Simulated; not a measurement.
# CH6AlCuN at 4 levels of theory: results, times and hardware

CH6AlCuN (SMILES [CH3][Al+][Cu-][NH3+]) has 10 atoms, and is taken here with a charge of +1 and with spin multiplicity 1. A run at the CCSD(T)/def2-SVP level (107 basis functions) finished in 12 s, on 2 threads of an Intel Xeon Platinum 8259CL (Cascade Lake). Every run below took under a minute.

Neighbour distances include: Cu–Al 2.27 Å, Cu–N 1.98 Å, Al–C 1.92 Å, N–H 1.03 Å. Single points, computed with an electronic-structure code. Hardware for each run: 2 threads of an Intel Xeon Platinum 8259CL (Cascade Lake).

| Method | Basis | Energy (hartree) | Correlation energy (hartree) | HOMO–LUMO gap (eV) | Wall time | Notes |
| --- | --- | --- | --- | --- | --- | --- |
| PBE0 | def2-TZVPD (219 functions) | −1978.82352 | – | 5.34 | 8.1 s | also forces |
| MP2 | def2-TZVPP (252 functions) | −1977.89350 | −1.34375 | – | 7.5 s | 12 frozen orbitals |
| CCSD(T) | def2-SVP (107 functions) | −1976.93223 | −0.80381 | – | 12 s | 12 frozen orbitals |

No ratio to PBE0/def2-TZVPD is drawn for MP2/def2-TZVPP or CCSD(T)/def2-SVP, since the runs differ in settings.

Another geometry was used too. Neighbour distances include: Cu–Al 2.38 Å, Cu–N 2.04 Å, Al–C 1.96 Å, N–H 1.02 Å. Single point, run with an electronic-structure code. Settings: def2-SVP (107 functions); no search from other starts. r²SCAN-D4 took 1.9 s on 2 threads of an Intel Xeon Platinum 8259CL (Cascade Lake). Result: energy −1978.75994 hartree, HOMO–LUMO gap 3.44 eV.

The CCSD(T)/def2-SVP run was launched with `dft run input.yaml --threads 2 --pin off --max-ram 4350MiB --events-out events.jsonl --progress --plain --runs-dir runs`.

Times are wall-clock times, each measured once on a host shared with other jobs, which makes it rough. The times of the program are those of a development build of December 2026. Unless noted, its times include a search for a lower state from other starts. The results hold for the settings shown, and need not be converged.
